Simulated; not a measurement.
# How long does CCSD(T) take for K2S?

K2S has 3 atoms, and is taken here with a charge of −1 and with spin multiplicity 2. A run at the CCSD(T)/def2-TZVPD level (118 basis functions) needed 11 s, on 4 threads of an Arm Neoverse V1, building on an earlier run. Every run below took under a minute.

Neighbour distances: K–S 2.74 Å. Single points, computed with an electronic-structure code. Settings: def2-TZVPD (118 functions); unrestricted. Hardware for each run: 4 threads of an Arm Neoverse V1.

| Method | Energy (hartree) | Correlation energy (hartree) | Wall time | Notes |
| --- | --- | --- | --- | --- |
| PBE-D4 | −1597.51672 | – | 2.0 s | no search from other starts; started from an earlier run |
| r²SCAN-D4 | −1598.01789 | – | 5.5 s | no search from other starts; started from an earlier run |
| PBE0-D4 | −1597.63658 | – | 20 s |  |
| CCSD(T) | −1596.46617 | −0.57273 | 11 s | 15 frozen orbitals; no search from other starts; started from an earlier run |

No ratio to PBE-D4 is drawn for r²SCAN-D4, PBE0-D4 or CCSD(T), because of different settings or a start from an earlier run. The highest filled level lies above zero in at least one run, where the extra charge is then held only by the finite basis. The T1 diagnostic reaches 0.077, so coupled cluster is less dependable here than usual.

The CCSD(T) run was launched with `dft run in.yaml --threads 4 --pin off --events-out ev --progress --plain --max-ram 3916MiB`.

Each time is the wall time of a single run on a shared host, where other jobs can slow it. The times of the program are those of a development build of December 2026. Unless noted, its times include a search for a lower state from other starts. The results hold for the settings shown, and need not be converged.
